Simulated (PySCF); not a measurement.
# C13H16N2O2: results and run times by method

C13H16N2O2 (SMILES COc1cccc(Cn2c[n+]([O-])c(C)c2C)c1) has 33 atoms, and is taken here as neutral and with spin multiplicity 1. An NMR calculation at the B3LYP/pcSseg-1 level (369 basis functions) finished in 5.3 min in PySCF, on 1 thread of an Intel Xeon Platinum 8259CL (Cascade Lake).

Neighbour distances include: N–O 1.26 Å, C–O 1.36 to 1.41 Å, C–N 1.33 to 1.44 Å, C–C 1.37 to 1.51 Å. NMR calculations, run with PySCF 2.14.0 (with in-house routines). Settings: pcSseg-1 (369 functions); density fitting. Each one ran with 1 thread of an Intel Xeon Platinum 8259CL (Cascade Lake).
- PBE: 11 min; mean C shielding 82.9 ppm, mean H shielding 27.30 ppm, HOMO–LUMO gap 2.53 eV
- B3LYP: 5.3 min; mean C shielding 79.7 ppm, mean H shielding 27.47 ppm, HOMO–LUMO gap 4.14 eV
- PBE0: 8.9 min; mean C shielding 85.5 ppm, mean H shielding 27.32 ppm, HOMO–LUMO gap 4.52 eV

No ratio to PBE is drawn for B3LYP or PBE0, because of possibly different loads on the hosts. A busy host probably lengthened the runs of PBE, B3LYP and PBE0.

Times are wall-clock times, each measured once on a shared host, where other jobs can slow it. Results belong to these settings; their convergence is not shown here.
